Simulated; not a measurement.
# BGeH2 at 11 levels of theory: results, times and hardware

BGeH2 has 4 atoms, and is taken here as neutral and with spin multiplicity 6, which need not be its ground state. A run at the CCSDTQ/cc-pVDZ level (51 basis functions) took 32 s, on one NVIDIA H100 GPU and 2 threads of an AMD EPYC 7R13 (Zen 3). Every run below took under a minute.

Neighbour distances: B–Ge 1.93 Å, Ge–H 1.54 Å. Single points, run with an electronic-structure code.

| Method | Basis | Energy (hartree) | Correlation energy (hartree) | Wall time | Hardware | Notes |
| --- | --- | --- | --- | --- | --- | --- |
| PBE | cc-pVTZ (101 functions) | −2102.29942 | – | 3.0 s | 1 × NVIDIA H100 + 2 threads, AMD EPYC 7R13 (Zen 3) | unrestricted |
| r²SCAN | cc-pVTZ (101 functions) | −2102.64736 | – | 3.0 s | 1 × NVIDIA H100 + 2 threads, AMD EPYC 7R13 (Zen 3) | unrestricted |
| HF | cc-pVTZ (101 functions) | −2100.89799 | – | 4.5 s | 1 thread, AMD EPYC 7R13 (Zen 3) | unrestricted |
| B3LYP | cc-pVTZ (101 functions) | −2102.69723 | – | 2.4 s | 1 × NVIDIA H100 + 2 threads, AMD EPYC 7R13 (Zen 3) | unrestricted |
| PBE0 | cc-pVTZ (101 functions) | −2102.36123 | – | 2.1 s | 1 × NVIDIA H100 + 2 threads, AMD EPYC 7R13 (Zen 3) | unrestricted |
| ωB97M-V | cc-pVTZ (101 functions) | −2102.50592 | – | 4.3 s | 1 × NVIDIA H100 + 2 threads, AMD EPYC 7R13 (Zen 3) | unrestricted |
| PBE-QIDH | cc-pVTZ (101 functions) | −2101.97001 | – | 2.8 s | 1 × NVIDIA H100 + 2 threads, AMD EPYC 7R13 (Zen 3) | 15 frozen orbitals; unrestricted |
| RPA@PBE | cc-pVTZ (101 functions) | −2101.17152 | −0.31201 | 7.0 s | 1 × NVIDIA H100 + 2 threads, AMD EPYC 7R13 (Zen 3) | 15 frozen orbitals; unrestricted |
| CCSD(T) | cc-pVTZ (101 functions) | −2101.05138 | −0.15337 | 10 s | 1 × NVIDIA H100 + 2 threads, AMD EPYC 7R13 (Zen 3) | 15 frozen orbitals; unrestricted |
| CCSDT(Q) | cc-pVTZ (101 functions) | −2101.05306 | −0.15505 | 9.5 s | 1 × NVIDIA H100 + 2 threads, AMD EPYC 7R13 (Zen 3) | 15 frozen orbitals; unrestricted |
| CCSDTQ | cc-pVDZ (51 functions) | −2100.94755 | −0.13148 | 32 s | 1 × NVIDIA H100 + 2 threads, AMD EPYC 7R13 (Zen 3) | 15 frozen orbitals; restricted open-shell |

No ratio to PBE/cc-pVTZ is drawn for the higher levels, because of different settings or searches for a lower state. CCSDT(Q)/cc-pVTZ lies 1.68 millihartree below CCSD(T)/cc-pVTZ.

The CCSDTQ/cc-pVDZ run was launched with `dft run in.yaml --threads 2 --pin off --events-out ev --progress --plain --max-ram 16896MiB --backend cuda --devices 0, --max-vram 18GiB`.

Each time is the wall time of a single run on a shared host, where other jobs can slow it. Other jobs may have used the GPU too. The program was a development build of December 2026, and later builds may differ in speed. Unless noted, its times include a search for a lower state from other starts. Results belong to these settings; their convergence is not shown here.
